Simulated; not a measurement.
# Timings for C4H8OSi: HF and r²SCAN

C4H8OSi (SMILES C=CC=C(O)[SiH3]) has 14 atoms, and is taken here as neutral and with spin multiplicity 1. A run at the r²SCAN-D4/def2-SVP level (128 basis functions) finished in 1.6 s, on 2 threads of an Intel Xeon 6975P-C (Granite Rapids).

Neighbour distances include: Si–C 1.89 Å, C–O 1.37 Å, C–C 1.33 to 1.44 Å, Si–H 1.46 to 1.47 Å. Single points, run with an electronic-structure code. Each run used 2 threads of an Intel Xeon 6975P-C (Granite Rapids).
- r²SCAN-D4 (def2-SVP, 128 functions; no search from other starts): 1.6 s; energy −521.47662 hartree, HOMO–LUMO gap 3.81 eV
- HF (STO-3G, 42 functions): 0.20 s; energy −513.64269 hartree

No cost ratio is given, since the runs differ in settings.

The r²SCAN-D4/def2-SVP run was launched with `dft run input.yaml --threads 2 --pin off --max-ram 5220MiB --events-out events.jsonl --progress --plain --runs-dir runs`.

Each time is the wall time of a single run on a shared host, where other jobs can slow it. The times of the program are those of a development build of December 2026. Unless noted, its times include a search for a lower state from other starts. Results belong to these settings; their convergence is not shown here.
